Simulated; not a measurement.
# Timings for BSiH4OF: PBE, CCSD(T) and more

BSiH4OF has 8 atoms, and is taken here as neutral and with spin multiplicity 1. A run at the CCSD(T)/def2-TZVPP level (191 basis functions) finished in 61 s, on 2 threads of an Arm Neoverse V1.

Neighbour distances include: B–Si 1.92 Å, B–O 1.29 Å, Si–H 1.50 Å, F–H 0.94 Å. No bond of normal length joins BSiH3O and HF, which come within 2.37 Å. Single points, run with an electronic-structure code. Settings: def2-TZVPP (191 functions). Each run used 2 threads of an Arm Neoverse V1.

| Method | Energy (hartree) | Correlation energy (hartree) | HOMO–LUMO gap (eV) | Wall time | Notes |
| --- | --- | --- | --- | --- | --- |
| PBE-D4 | −491.52074 | – | – | 1.7 s |  |
| r²SCAN-D4 | −491.75727 | – | – | 3.3 s |  |
| B3LYP-D4 | −491.91955 | – | – | 2.5 s |  |
| PBE0-D4 | −491.54767 | – | 4.79 | 2.4 s |  |
| ωB97M-V | −491.79024 | – | – | 8.0 s |  |
| CCSD(T) | −491.08502 | −0.78231 | – | 61 s | 8 frozen orbitals |

With matching settings and hardware, r²SCAN-D4 took about 1.9 times as long as PBE-D4, ωB97M-V about 4.7 times and CCSD(T) about 36 times.

The CCSD(T) run was launched with `dft run in.yaml --threads 2 --pin off --events-out ev --progress --plain --max-ram 4352MiB`.

Times are wall-clock times, each measured once on a host shared with other jobs, which makes it rough. The program was a development build of December 2026, and later builds may differ in speed. Unless noted, its times include a search for a lower state from other starts. Results belong to these settings; their convergence is not shown here.
